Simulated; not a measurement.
# Timings for CH5BGe: PBE0, CCSD(T) and more

CH5BGe has 8 atoms, and is taken here with a charge of +1 and with spin multiplicity 2. A run at the CCSD(T)/def2-SVP level (85 basis functions) needed 8.1 s, on 2 threads of an Intel Xeon 6975P-C (Granite Rapids). Every run below took under ten seconds.

Neighbour distances include: Ge–C 1.94 Å, B–Ge 2.34 Å, B–C 1.55 Å, Ge–H 1.55 Å. Single points, run with an electronic-structure code. Settings: unrestricted. Each one ran with 2 threads of an Intel Xeon 6975P-C (Granite Rapids).

| Method | Basis | Energy (hartree) | Correlation energy (hartree) | Wall time | Notes |
| --- | --- | --- | --- | --- | --- |
| PBE0 | def2-TZVPD (173 functions) | −2142.27183 | – | 4.2 s | also forces |
| MP2 | def2-TZVPP (180 functions) | −2141.00556 | −0.48426 | 3.6 s | 11 frozen orbitals |
| CCSD(T) | def2-SVP (85 functions) | −2140.64951 | −0.46507 | 8.1 s | 11 frozen orbitals |

No ratio to PBE0/def2-TZVPD is drawn for MP2/def2-TZVPP or CCSD(T)/def2-SVP, since the runs differ in settings.

The CCSD(T)/def2-SVP run was launched with `dft run input.yaml --threads 2 --pin off --max-ram 4350MiB --events-out events.jsonl --progress --plain --runs-dir runs`.

Times are wall-clock times, each measured once on a host shared with other jobs, which makes it rough. The times of the program are those of a development build of December 2026. Unless noted, its times include a search for a lower state from other starts. Results belong to these settings; their convergence is not shown here.
